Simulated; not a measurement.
The cost of calculations on C2HAlN

C2HAlN (SMILES [N]=C=[C-][AlH+]) has 5 atoms, and is taken here as neutral and with spin multiplicity 2. A run at the r²SCAN-D4/def2-SVP level (65 basis functions) took 5.4 s, on 1 thread of an Intel Xeon at 2.5 GHz (Skylake/Cascade Lake). Every run below took under ten seconds.

Neighbour distances: Al–C 1.88 Å, C–N 1.17 Å, C–C 1.36 Å, Al–H 1.58 Å. Single points, computed with an electronic-structure code. Settings: unrestricted. Hardware for each run: 1 thread of an Intel Xeon at 2.5 GHz (Skylake/Cascade Lake).

Method     Basis                    Energy (hartree)  Wall time  Notes
r²SCAN-D4  def2-SVP (65 functions)  −373.54887        5.4 s      no search from other starts
HF         STO-3G (25 functions)    −367.95321        1.5 s

No ratio is drawn from the two times, since the runs differ in settings. ⟨S²⟩ of the unrestricted determinant reaches 1.10, against 0.75 for a pure spin state.

The r²SCAN-D4/def2-SVP run was launched with:
    dft run input.yaml --threads 1 --pin off --max-ram 2610MiB --events-out events.jsonl --progress --plain --runs-dir runs

Each time is the wall time of a single run on a shared host, where other jobs can slow it. The program was a development build of December 2026, and later builds may differ in speed. Unless noted, its times include a search for a lower state from other starts. Results belong to these settings; their convergence is not shown here.
